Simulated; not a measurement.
# InGeH5OF at 2 levels of theory: results, times and hardware

InGeH5OF has 9 atoms, and is taken here with a charge of +1 and with spin multiplicity 1. A run at the r²SCAN-D4/def2-SVP level (111 basis functions) needed 3.0 s, on 2 threads of an AMD EPYC 7R43 (Zen 3). Every run below took under ten seconds.

Neighbour distances include: In–F 2.47 Å, In–O 2.32 Å, Ge–F 1.95 Å, In–H 1.68 Å. Single points, computed with an electronic-structure code. Hardware for each run: 2 threads of an AMD EPYC 7R43 (Zen 3).
- r²SCAN-D4 (def2-SVP, 111 functions; no search from other starts; core potential): 3.0 s; energy −2444.55548 hartree, HOMO–LUMO gap 2.95 eV
- HF (STO-3G, 60 functions): 1.3 s; energy −7909.26523 hartree

No ratio is drawn from the two times, since the runs differ in settings.

The r²SCAN-D4/def2-SVP run was launched with `dft run input.yaml --threads 2 --pin off --max-ram 4350MiB --events-out events.jsonl --progress --plain --runs-dir runs`.

Times are wall-clock times, each measured once on a host shared with other jobs, which makes it rough. The program was a development build of December 2026, and later builds may differ in speed. Unless noted, its times include a search for a lower state from other starts. The results hold for the settings shown, and need not be converged.
